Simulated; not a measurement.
# How long does CCSD(T) take for CH5SSi?

CH5SSi has 8 atoms, and is taken here with a charge of +1 and with spin multiplicity 1. A run at the CCSD(T)/def2-TZVPP level (185 basis functions) finished in 28 s, on 2 threads of an Arm Neoverse V2. Every run below took under a minute.

Neighbour distances: C–S 1.49 Å, Si–H 1.49 Å, C–H 1.08 Å. No bond of normal length joins CHS, SiH2, H and H, which come within 0.80 Å. Single points, run with an electronic-structure code. Settings: def2-TZVPP (185 functions). Each one ran with 2 threads of an Arm Neoverse V2.

| Method | Energy (hartree) | Correlation energy (hartree) | HOMO–LUMO gap (eV) | Wall time | Notes |
| --- | --- | --- | --- | --- | --- |
| PBE-D4 | −728.02507 | – | – | 1.5 s |  |
| r²SCAN-D4 | −728.31043 | – | – | 3.1 s |  |
| B3LYP-D4 | −728.44464 | – | – | 2.0 s |  |
| PBE0-D4 | −728.07554 | – | 3.64 | 2.1 s |  |
| ωB97M-V | −728.30822 | – | – | 7.5 s |  |
| CCSD(T) | −727.37640 | −0.54484 | – | 28 s | 11 frozen orbitals |

On like hardware and at like settings, r²SCAN-D4 took about 2.1 times as long as PBE-D4, ωB97M-V about 5.0 times and CCSD(T) about 18 times.

The CCSD(T) run was launched with `dft run in.yaml --threads 2 --pin off --events-out ev --progress --plain --max-ram 4352MiB`.

Each time is the wall time of a single run on a shared host, where other jobs can slow it. The times of the program are those of a development build of December 2026. Unless noted, its times include a search for a lower state from other starts. Results belong to these settings; their convergence is not shown here.
